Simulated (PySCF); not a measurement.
# How long does CCSD(T) take for PF4?

PF4 has 5 atoms, and is taken here with a charge of +1 and with spin multiplicity 1. A run at the CCSD(T)/def2-TZVPP level (166 basis functions) needed 2.2 min in PySCF, on 2 threads of an AMD EPYC 9R45 (Zen 5). Every run below took under five minutes.

Neighbour distances: P–F 1.48 Å. Single points, computed with PySCF 2.14.0. Settings: def2-TZVPP (166 functions); density fitting. Hardware for each run: 2 threads of an AMD EPYC 9R45 (Zen 5).

| Method | Energy (hartree) | Correlation energy (hartree) | HOMO–LUMO gap (eV) | Wall time | Notes |
| --- | --- | --- | --- | --- | --- |
| PBE-D4 | −740.19879 | – | 10.69 | 3.9 s |  |
| SVWN5 | −736.97642 | – | 10.59 | 2.5 s |  |
| r²SCAN-D4 | −740.54962 | – | 11.87 | 5.7 s |  |
| B3LYP-D4 | −740.74081 | – | 13.49 | 2.6 s |  |
| PBE0-D4 | −740.22426 | – | 14.25 | 2.6 s |  |
| ωB97M-V | −740.62596 | – | 18.95 | 15 s |  |
| B2PLYP | −740.40509 | – | – | 2.7 s | 9 frozen orbitals |
| MP2 | −739.65354 | −1.12164 | – | 0.86 s | 9 frozen orbitals |
| CCSD(T) | −739.68848 | −1.15658 | – | 2.2 min | 9 frozen orbitals |

With matching settings and hardware, r²SCAN-D4 took about 1.5 times as long as PBE-D4, ωB97M-V about 3.8 times and CCSD(T) about 34 times. No ratio to PBE-D4 is drawn for the other higher levels, because of a very short run. MP2 gives 97 % of the correlation energy of CCSD(T).

The CCSD(T) run was launched with `python input.py`.

Each time is the wall time of a single run on a shared host, where other jobs can slow it. Results belong to these settings; their convergence is not shown here.
